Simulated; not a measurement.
# How long does PBE0 take for CH7AlO?

CH7AlO has 10 atoms, and is taken here as neutral and with spin multiplicity 1. A geometry optimisation at the PBE0/6-31G* level (63 basis functions) took 66 s, on 1 thread of an Arm Neoverse V1. Every run below took under five minutes.

Neighbour distances at the start include: Al–O 1.76 Å, Al–C 1.96 Å, Al–H 1.59 Å, O–H 0.96 Å. No bond of normal length joins CH5AlO and H2, which come within 2.22 Å. Geometry optimisation, run with an electronic-structure code. Settings: 6-31G* (63 functions). PBE0 took 66 s on 1 thread of an Arm Neoverse V1. Result: energy −359.70891 hartree, dipole 2.15 D.

Neighbour distances at the start include: Al–O 1.70 Å, Al–C 1.96 Å, Al–H 1.58 Å, O–H 0.96 Å. No bond of normal length joins CH5AlO and H2, which come within 2.28 Å. Geometry optimisation, computed with an electronic-structure code. Settings: def2-mTZVP (86 functions). r²SCAN-D4 took 41 s on 2 threads of an Arm Neoverse V1. Result: energy −359.93952 hartree, dipole 1.88 D.

The PBE0/6-31G* run was launched with `dft run input.yaml --threads 1 --pin off --max-ram 2048MiB --backend cpu --events-out ev --progress --plain --runs-dir out`.

Times are wall-clock times, each measured once on a shared host, where other jobs can slow it. The times of the program are those of a development build of December 2026. Unless noted, its times include a search for a lower state from other starts. Results belong to these settings; their convergence is not shown here.
